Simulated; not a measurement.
What PBEsol and HSE06 cost for Cd17Si15P32

The system is a supercell of composition Cd17Si15P32 with a charge of −2 per cell. A run at the HSE06 level (64 atoms, 1×1×1 shifted k mesh) finished in 32 s, on one NVIDIA GB300 GPU and 8 threads of an Arm Neoverse V2.

Cell: 64 atoms, edges of 11.289, 11.289 and 10.501 Å, angles of 90°, 20.91 Å³ per atom. Single point with forces, populations and analysis of states, computed with an electronic-structure code. Settings: plane waves to 420 eV with PAW; a 1×1×1 shifted k mesh; no spin polarisation; symmetry off. HSE06 took 32 s on one NVIDIA GB300 GPU and 8 threads of an Arm Neoverse V2. Result: gap 2.25 eV, largest force 0.309 eV/Å.

Starting cell: 64 atoms, edges of 11.289, 11.289 and 10.501 Å, angles of 90°, 20.91 Å³ per atom. Its atoms' positions may differ from those above. Relaxation of the atoms, run with an electronic-structure code. Further output: populations. Settings: plane waves to 420 eV with PAW; a 1×1×1 shifted k mesh; no spin polarisation; symmetry off. PBEsol took 6.8 s on one NVIDIA GB300 GPU and 8 threads of an Arm Neoverse V2. Result: gap 1.47 eV.

The HSE06 run was launched with:
    dft run in.yaml --threads 8 --pin off --max-ram 118750MiB --runs-dir r --events-out ev --progress --plain --backend cuda --devices 0,

Times are wall-clock times, each measured once on a shared host, where other jobs can slow it. Other jobs may have used the GPU too. The times of the program are those of a development build of December 2026. Gaps lie between the cell's highest filled and lowest empty level on the k mesh. The results hold for the settings shown, and need not be converged.
